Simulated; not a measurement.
# C2InO2 at 4 levels of theory: results, times and hardware

C2InO2 (SMILES [O-]C#C[O][In]) has 5 atoms, and is taken here with a charge of −1 and with spin multiplicity 1. A run at the CCSD(T)/def2-SVPD level (118 basis functions) took 27 s, on 2 threads of an Arm Neoverse V1.

Neighbour distances: In–O 2.06 Å, C–O 1.23 to 1.29 Å, C–C 1.26 Å. Single points, run with an electronic-structure code. Settings: core potential. Hardware for each run: 2 threads of an Arm Neoverse V1.

| Method | Basis | Energy (hartree) | Correlation energy (hartree) | HOMO–LUMO gap (eV) | Wall time | Notes |
| --- | --- | --- | --- | --- | --- | --- |
| PBE0 | def2-TZVPD (210 functions) | −416.62176 | – | 1.87 | 7.5 s | also forces |
| MP2 | def2-TZVPPD (210 functions) | −415.76124 | −1.07094 | – | 8.1 s | 8 frozen orbitals |
| CCSD(T) | def2-SVPD (118 functions) | −415.22234 | −0.79185 | – | 27 s | 8 frozen orbitals |

No ratio to PBE0/def2-TZVPD is drawn for MP2/def2-TZVPPD or CCSD(T)/def2-SVPD, since the runs differ in settings. The highest filled level lies above zero in at least one run, where the extra charge is then held only by the finite basis.

Another geometry was used too. Neighbour distances: In–O 1.89 Å, C–O 1.24 to 1.35 Å, C–C 1.23 Å. Single point, computed with an electronic-structure code. Settings: def2-SVPD (118 functions); no search from other starts; core potential. r²SCAN-D4 took 2.3 s on 2 threads of an Arm Neoverse V1. Result: energy −416.56538 hartree.

The CCSD(T)/def2-SVPD run was launched with `dft run input.yaml --threads 2 --pin off --max-ram 4350MiB --events-out events.jsonl --progress --plain --runs-dir runs`.

Times are wall-clock times, each measured once on a host shared with other jobs, which makes it rough. The times of the program are those of a development build of December 2026. Unless noted, its times include a search for a lower state from other starts. The results hold for the settings shown, and need not be converged.
